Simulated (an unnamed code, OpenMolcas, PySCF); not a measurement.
# C2H5GeN: results and run times by method

C2H5GeN has 9 atoms, and is taken here as neutral and with spin multiplicity 3, which need not be its ground state. A run at the CCSD(T)/def2-SVP level (99 basis functions) took 96 s in the unnamed code, on 1 thread of an AMD EPYC 9R45 (Zen 5).

Neighbour distances include: Ge–N 1.91 Å, Ge–C 1.98 to 2.30 Å, C–N 1.28 Å, C–C 1.51 Å. Single points, run with the unnamed code. Settings: def2-SVP (99 functions); unrestricted. Hardware for each run: 1 thread of an AMD EPYC 9R45 (Zen 5).

| Method | Energy (hartree) | Correlation energy (hartree) | Wall time | Notes |
| --- | --- | --- | --- | --- |
| BLYP | −2210.40592 | – | 8.7 s |  |
| PBE | −2209.92900 | – | 8.4 s |  |
| r²SCAN | −2210.33506 | – | 13 s |  |
| HF | −2207.92253 | – | 5.7 s |  |
| HSE06 | −2209.99178 | – | 11 s |  |
| PBE0 | −2209.99860 | – | 9.3 s |  |
| ωB97M-V | −2210.23205 | – | 66 s |  |
| B2PLYP | −2209.88509 | – | 13 s | 12 frozen orbitals |
| MP2 | −2208.53812 | −0.61558 | 7.8 s | 12 frozen orbitals |
| RPA@PBE | −2208.87340 | −1.00767 | 21 s | 12 frozen orbitals |
| CCSD(T) | −2208.59814 | −0.67560 | 96 s | 12 frozen orbitals |

No ratio to PBE is drawn for the higher levels, because of different settings or searches for a lower state. MP2 gives 91 % of the correlation energy of CCSD(T).

The geometry is the same as above. Single points, run with OpenMolcas 26.06. Settings: def2-SVP (99 functions); unrestricted. Each run used 1 thread of an Intel Xeon 6975P-C (Granite Rapids).

| Method | Energy (hartree) | Dipole (D) |
| --- | --- | --- |
| PBE | −2209.92900 | 1.83 |
| r²SCAN | −2210.33494 | 1.89 |
| HF | −2207.92253 | 1.97 |
| PBE0 | −2209.99860 | 1.93 |

The geometry is the same as above. Single points, run with PySCF 2.14.0. Settings: def2-SVP (99 functions); unrestricted. Each run used 1 thread of an Intel Xeon Platinum 8259CL (Cascade Lake).

| Method | Energy (hartree) | Dipole (D) |
| --- | --- | --- |
| PBE | −2209.92900 | 1.83 |
| r²SCAN | −2210.33505 | 1.89 |
| B3LYP | −2210.46051 | 1.90 |

The CCSD(T) run was launched with `dft run molecule.yaml --threads 1 --pin off --max-ram 3480MiB --events-out events.jsonl --progress --plain --runs-dir runs`.

Each time is the wall time of a single run on a host shared with other jobs, which makes it rough. The unnamed code was a development build of December 2026, and later builds may differ in speed. Unless noted, its times include a search for a lower state from other starts. Results belong to these settings; their convergence is not shown here.
